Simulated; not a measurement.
# Timings for CH6OSiZn: PBE, CCSD(T) and more

CH6OSiZn has 10 atoms, and is taken here with a charge of +1 and with spin multiplicity 2. A run at the CCSD(T)/def2-TZVPP level (252 basis functions) took 50 s, on one NVIDIA H100 GPU and 2 threads of an AMD EPYC 7R13 (Zen 3). Every run below took under five minutes.

Neighbour distances include: Zn–O 1.76 Å, Si–O 1.62 Å, Si–C 1.86 Å, Zn–H 1.51 Å. Single points, run with an electronic-structure code. Settings: unrestricted.

| Method | Basis | Energy (hartree) | Correlation energy (hartree) | Wall time | Hardware | Notes |
| --- | --- | --- | --- | --- | --- | --- |
| PBE-D4 | def2-TZVPP (252 functions) | −2185.03967 | – | 25 s | 2 threads, AMD EPYC 7R13 (Zen 3) |  |
| r²SCAN-D4 | def2-TZVPP (252 functions) | −2185.49205 | – | 43 s | 2 threads, AMD EPYC 7R13 (Zen 3) |  |
| B3LYP-D4 | def2-TZVPP (252 functions) | −2185.67688 | – | 48 s | 2 threads, AMD EPYC 7R13 (Zen 3) |  |
| PBE0-D4 | def2-TZVPP (252 functions) | −2185.08377 | – | 46 s | 2 threads, AMD EPYC 7R13 (Zen 3) |  |
| ωB97M-V | def2-TZVPP (252 functions) | −2185.40414 | – | 87 s | 2 threads, AMD EPYC 7R13 (Zen 3) |  |
| B2PLYP | def2-TZVPP (252 functions) | −2185.09146 | – | 2.0 min | 2 threads, AMD EPYC 7R13 (Zen 3) | 16 frozen orbitals |
| MP2 | def2-QZVPP (464 functions) | −2183.86578 | −1.05713 | 61 s | 1 × NVIDIA H100 + 2 threads, AMD EPYC 7R13 (Zen 3) | 16 frozen orbitals |
| CCSD(T) | def2-TZVPP (252 functions) | −2183.78276 | −1.03177 | 50 s | 1 × NVIDIA H100 + 2 threads, AMD EPYC 7R13 (Zen 3) | 16 frozen orbitals |

No ratio to PBE-D4/def2-TZVPP is drawn for the higher levels, because of different hardware or settings or searches for a lower state. The T1 diagnostic reaches 0.054, so coupled cluster is less dependable here than usual.

The CCSD(T)/def2-TZVPP run was launched with `dft run in.yaml --threads 2 --pin off --events-out ev --progress --plain --max-ram 32768MiB --backend cuda --devices 0, --max-vram 18GiB`.

Each time is the wall time of a single run on a host shared with other jobs, which makes it rough. Other jobs may have used the GPU too. The times of the program are those of a development build of December 2026. Unless noted, its times include a search for a lower state from other starts. The results hold for the settings shown, and need not be converged.
